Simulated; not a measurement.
C4H7BSSi: results and run times by method

C4H7BSSi (SMILES [SiH3]C1=C(S)BC=C1) has 14 atoms, and is taken here as neutral and with spin multiplicity 1. A run at the r²SCAN-D4/def2-SVP level (141 basis functions) took 6.3 s, on 2 threads of an AMD EPYC (Zen 3). Every run below took under ten seconds.

Neighbour distances include: C–S 1.75 Å, Si–C 1.87 Å, C–C 1.34 to 1.48 Å, B–C 1.55 to 1.59 Å. Single points, computed with an electronic-structure code. Hardware for each run: 2 threads of an AMD EPYC (Zen 3).

Method     Basis                     Energy (hartree)  HOMO–LUMO gap (eV)  Wall time  Notes
r²SCAN-D4  def2-SVP (141 functions)  −868.59137        1.29                6.3 s      no search from other starts
HF         STO-3G (50 functions)     −856.78466        –                   0.90 s

No ratio is drawn from the two times, since the runs differ in settings.

The r²SCAN-D4/def2-SVP run was launched with:
    dft run input.yaml --threads 2 --pin off --max-ram 5220MiB --events-out events.jsonl --progress --plain --runs-dir runs

Each time is the wall time of a single run on a shared host, where other jobs can slow it. The program was a development build of December 2026, and later builds may differ in speed. Unless noted, its times include a search for a lower state from other starts. Results belong to these settings; their convergence is not shown here.
